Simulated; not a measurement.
# TlI: results and run times by method

The system is a crystal of composition TlI. A run at the G₀W₀@PBE level (4 atoms, 4×4×4 k mesh) took 12 min, on 2 threads of an Intel Xeon Platinum 8375C (Ice Lake).

Cell: 4 atoms, space group Cmcm, edges of 6.816, 6.816 and 5.202 Å, angles of 90°, 90° and 140.8°, 38.20 Å³ per atom. Single points, computed with an electronic-structure code. Settings: no spin polarisation.

| Method | Basis | k mesh | Gap (eV) | Pressure (GPa) | Largest force (eV/Å) | Wall time | Hardware | Notes |
| --- | --- | --- | --- | --- | --- | --- | --- | --- |
| PBE | PAW, 420 eV | 6×6×6 | 2.17 | 1.4 | 0.033 | 12 s | 2 threads, Intel Xeon Platinum 8375C (Ice Lake) | also forces, stress, bands on a path and fields on a grid |
| r²SCAN | PAW, 500 eV | 6×6×6 | 2.61 | 0.9 | 0.010 | 14 s | 2 threads, Intel Xeon Platinum 8375C (Ice Lake) | also forces, stress and bands on a path |
| HSE06 | PAW, 420 eV | 4×4×4 | 2.93 | 1.1 | 0.046 | 7.9 min | 2 threads, Intel Xeon Platinum 8375C (Ice Lake) | also forces, stress, bands on a path and fields on a grid |
| PBE0 | PAW, 420 eV | 4×4×4 | 3.56 | 1.1 | 0.043 | 8.4 min | 2 threads, Intel Xeon Platinum 8375C (Ice Lake) | also forces, stress and bands on a path |
| G₀W₀@PBE | PAW, 420 eV | 4×4×4 | 3.16 | – | – | 12 min | 2 threads, Intel Xeon Platinum 8375C (Ice Lake) | 456 empty bands; screening to 120 eV; contour deformation |
| G₀W₀@r²SCAN | PAW, 500 eV | 4×4×4 | 3.46 | – | – | 26 min | 2 threads, Arm Neoverse V2 | 574 empty bands; screening to 140 eV; contour deformation |

No ratio to PBE is drawn for the higher levels, since the runs differ in hardware or settings. The 3.16 eV of G₀W₀@PBE is a quasiparticle gap; its starting point has 2.27 eV.

Starting cell: 4 atoms, space group Cmcm, edges of 6.854, 6.854 and 5.251 Å, angles of 90°, 90° and 140.9°, 38.86 Å³ per atom. Relaxations of cell and atoms, run with an electronic-structure code. Settings: no spin polarisation.

| Method | Basis | k mesh | Relaxed volume (Å³/atom) | Gap (eV) | Wall time | Hardware |
| --- | --- | --- | --- | --- | --- | --- |
| PBE | PAW, 420 eV | 6×6×6 | 42.44 | 2.30 | 5.4 min | 1 thread, Intel Xeon at 2.5 GHz (Skylake/Cascade Lake) |
| r²SCAN | PAW, 500 eV | 6×6×4 | 40.16 | 2.78 | 82 s | 1 thread, Intel Xeon Platinum 8375C (Ice Lake) |

No cost ratio is given, since the runs differ in hardware and settings.

The G₀W₀@PBE run was launched with `dft run input.yaml --threads 2 --pin off --max-ram 2211MiB --backend cpu --events-out ev --progress --plain --runs-dir out`.

Times are wall-clock times, each measured once on a host shared with other jobs, which makes it rough. The program was a development build of December 2026, and later builds may differ in speed. Gaps are read on the k mesh, which can miss the band edges. The results hold for the settings shown, and need not be converged.
